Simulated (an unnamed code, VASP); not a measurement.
# Cs2NaBr3 at 2 levels of theory: results, times and hardware

The system is a crystal of composition Cs2NaBr3. A relaxation of cell and atoms at the r²SCAN+rVV10 level (6 atoms, 6×6×4 k mesh) finished in 3.0 min in the unnamed code, on 2 threads of an AMD EPYC 7R13 (Zen 3).

Starting cell: 6 atoms, space group Cm, edges of 6.972, 6.972 and 8.760 Å, angles of 114.2°, 114.2° and 37.6°, 39.06 Å³ per atom. Relaxation of cell and atoms, run with the unnamed code. Settings: plane waves to 500 eV with PAW; a 6×6×4 k mesh; no spin polarisation. r²SCAN+rVV10 took 3.0 min on 2 threads of an AMD EPYC 7R13 (Zen 3). Result: relaxed volume 39.01 Å³/atom, gap 4.54 eV.

The cell is the same as at the start above. Single point with forces and stress, computed with VASP 6.6.1. Settings: plane waves to 500 eV with PAW (Br, Cs_sv, Na_pv); a 4×4×4 k mesh; no spin polarisation; PBEsol. Result: gap 3.93 eV, pressure 0.0 GPa, largest force 0.007 eV/Å.

The r²SCAN+rVV10 run was launched with `dft run input.yaml --threads 2 --pin off --max-ram 20275MiB --backend cpu --events-out ev --progress --plain --runs-dir out`.

Times are wall-clock times, each measured once on a shared host, where other jobs can slow it. The unnamed code was a development build of December 2026, and later builds may differ in speed. Gaps are read on the k mesh, which can miss the band edges. Results belong to these settings; their convergence is not shown here.
